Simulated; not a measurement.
# Timings for CH3BN: PBE, CCSD(T) and more

CH3BN has 6 atoms, and is taken here with a charge of −1 and with spin multiplicity 1. A run at the CCSD(T)/def2-TZVPPD level (162 basis functions) needed 20 s, on 2 threads of an Arm Neoverse V1. Every run below took under a minute.

Neighbour distances include: C–N 1.57 Å, B–N 1.51 Å, B–C 1.40 Å, N–H 1.02 Å. Single points, run with an electronic-structure code. Settings: def2-TZVPPD (162 functions). Each run used 2 threads of an Arm Neoverse V1.
- PBE-D4: 1.6 s; energy −119.32228 hartree
- r²SCAN-D4: 2.7 s; energy −119.40094 hartree
- B3LYP-D4: 1.8 s; energy −119.49000 hartree
- PBE0-D4: 1.5 s; energy −119.32649 hartree, HOMO–LUMO gap 2.83 eV
- ωB97M-V: 6.0 s; energy −119.42295 hartree
- CCSD(T) (3 frozen orbitals): 20 s; energy −119.21061 hartree, correlation energy −0.54210 hartree

At the same numerical settings on the same kind of machine, r²SCAN-D4 took about 1.7 times as long as PBE-D4, ωB97M-V about 3.8 times and CCSD(T) about 12 times. The highest filled level lies above zero in at least one run, where the extra charge is then held only by the finite basis.

The CCSD(T) run was launched with `dft run in.yaml --threads 2 --pin off --events-out ev --progress --plain --max-ram 4352MiB`.

Each time is the wall time of a single run on a host shared with other jobs, which makes it rough. The times of the program are those of a development build of December 2026. Unless noted, its times include a search for a lower state from other starts. The results hold for the settings shown, and need not be converged.
